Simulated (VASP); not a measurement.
Here is a VASP 6.6.1 calculation.

INCAR

```
PREC = Accurate
ENCUT = 600
EDIFF = 1E-8
ISMEAR = 0
SIGMA = 0.01
LREAL = False
LASPH = True
NELM = 100
ALGO = Normal
ISIF = 3
LWAVE = False
LCHARG = False
IBRION = 6
NFREE = 2
POTIM = 0.015
NSW = 1
```

KPOINTS

```
regular mesh
0
Gamma
  10 10 10
```

Contents of POSCAR:

```
MgO
1.0
    2.5979000000      0.0000000000      0.0000000000
    0.0000000000      2.5979000000      0.0000000000
    0.0000000000      0.0000000000      2.5979000000
Mg O
1 1
Direct
    0.0000000000      0.0000000000      0.0000000000
    0.5000000000      0.5000000000      0.5000000000
```

Potentials or basis: VASP PAW LDA potentials, recommended.

Launch:

```console
$ cat potpaw_LDA.64/Mg/POTCAR potpaw_LDA.64/O/POTCAR > POTCAR
$ mpirun -np 1 vasp_std > vasp.out
```

Q: What does it give for the elastic constants C11, C12, C44?

A: 614, -77, -60 GPa.

Q: Estimate the Voigt bulk modulus.

A: 154 GPa.

Q: What does it give for the highest phonon frequency at Γ, LO-TO splitting left out?

A: 142 cm⁻¹.

Phonon frequencies in cm⁻¹ (negative: imaginary):
```csv
q point,frequencies
"(0.000, 0.000, 0.000)",0 0 0 142 142 142
```

Note on the elastic constants: the cell is under a tension of 2.8 GPa (a pressure of −2.8 GPa), the mean of the first three numbers on the first "in kB" line of OUTCAR. By convention, VASP's IBRION = 6 tables give the curvature of the energy in logarithmic strain, while the moduli and stability follow from the slopes of stress against strain. In a stressed cell the two differ by the pressure in the nine constants of the upper-left block (C11, C12, …, C33). So 2.8 GPa was taken from those nine, and the others, such as C44, are unchanged. That makes C11 614 GPa in place of 617, and the Voigt bulk modulus 154 GPa in place of 156.

Caveat: the cell is under stress, which shifts elastic constants; the elastic tensor has a negative eigenvalue, so either the cell is unstable as it stands or the mesh is too thin.

Timing: the LDA elastic-constant run behind this (2 atoms in its input) took 1.8 min of wall time on one MPI rank of Intel Xeon Platinum 8559C (Emerald Rapids). The host was shared, so the time is rough.
